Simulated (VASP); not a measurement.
# CoSn: results and run times by method

The system is a crystal of composition CoSn. A run at the r²SCAN level (2 atoms, 11×11×11 k mesh) finished in 2.0 min in VASP, with 1 MPI rank on an Intel Xeon Platinum 8259CL (Cascade Lake). Every run below took under five minutes.

Starting cell: 2 atoms, space group Pm-3m, edges of 3.145 Å, angles of 90°, 15.56 Å³ per atom. Relaxation of cell and atoms, computed with VASP 6.6.1. Settings: plane waves to 600 eV with PAW (Co, Sn_d); an 18×18×18 k mesh; no spin polarisation. PBE took 1.7 min with 1 MPI rank on an Intel Xeon 6975P-C (Granite Rapids). Result: relaxed volume 15.54 Å³/atom, no gap.

A busy host probably lengthened the run of PBE.

Another cell: 2 atoms, space group Pm-3m, edges of 3.095 Å, angles of 90°, 14.83 Å³ per atom. Single point, computed with VASP 6.6.1. Settings: plane waves to 660 eV with PAW (Co, Sn_d); an 11×11×11 k mesh; no spin polarisation. r²SCAN took 2.0 min with 1 MPI rank on an Intel Xeon Platinum 8259CL (Cascade Lake). Result: no gap, pressure 1.8 GPa.

The time of r²SCAN includes a first step with PBE, which took 26 s.

Each step of the r²SCAN run was launched with `mpirun -np 1 vasp_std > vasp.out`.

Each time is the wall time of a single run on a shared host, where other jobs can slow it. Results belong to these settings; their convergence is not shown here.
